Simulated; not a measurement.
CH6GeISi: results and run times by method

CH6GeISi has 10 atoms, and is taken here with a charge of +1 and with spin multiplicity 1. A run at the r²SCAN-D4/def2-SVP level (120 basis functions) finished in 2.7 s, on 2 threads of an Intel Xeon at 2.7 GHz. Every run below took under ten seconds.

Neighbour distances include: Ge–I 2.70 Å, Si–I 2.75 Å, Ge–C 2.01 Å, Si–H 1.45 to 1.46 Å. Single points, computed with an electronic-structure code. Each one ran with 2 threads of an Intel Xeon at 2.7 GHz.

Method     Basis                     Energy (hartree)  Wall time  Notes
r²SCAN-D4  def2-SVP (120 functions)  −2705.32049       2.7 s      no search from other starts; core potential
HF         STO-3G (65 functions)     −9228.80449       1.4 s

No ratio is drawn from the two times, since the runs differ in settings.

The r²SCAN-D4/def2-SVP run was launched with:
    dft run input.yaml --threads 2 --pin off --max-ram 4350MiB --events-out events.jsonl --progress --plain --runs-dir runs

Times are wall-clock times, each measured once on a shared host, where other jobs can slow it. The times of the program are those of a development build of December 2026. Unless noted, its times include a search for a lower state from other starts. Results belong to these settings; their convergence is not shown here.
